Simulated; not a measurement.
# The cost of calculations on InH3O

InH3O (SMILES [OH2]->[InH]) has 5 atoms, and is taken here as neutral and with spin multiplicity 3, which need not be its ground state. A run at the CCSD(T)/def2-TZVPP level (123 basis functions) finished in 2.1 min, on 1 thread of an Intel Xeon at 2.5 GHz (Skylake/Cascade Lake).

Neighbour distances: In–O 2.48 Å, In–H 1.76 Å, O–H 0.96 Å. Single points, run with an electronic-structure code. Settings: unrestricted; core potential. Each run used 1 thread of an Intel Xeon at 2.5 GHz (Skylake/Cascade Lake).
- PBE0 (def2-TZVPD, 123 functions; also forces): 13 s; energy −267.03443 hartree, dipole 3.72 D
- CCSD(T) (def2-TZVPP, 123 functions; 5 frozen orbitals): 2.1 min; energy −266.33961 hartree, correlation energy −0.53853 hartree

No ratio is drawn from the two times, since the runs differ in settings.

The CCSD(T)/def2-TZVPP run was launched with `dft run input.yaml --threads 1 --pin off --max-ram 2610MiB --events-out events.jsonl --progress --plain --runs-dir runs`.

Times are wall-clock times, each measured once on a shared host, where other jobs can slow it. The times of the program are those of a development build of December 2026. Unless noted, its times include a search for a lower state from other starts. The results hold for the settings shown, and need not be converged.
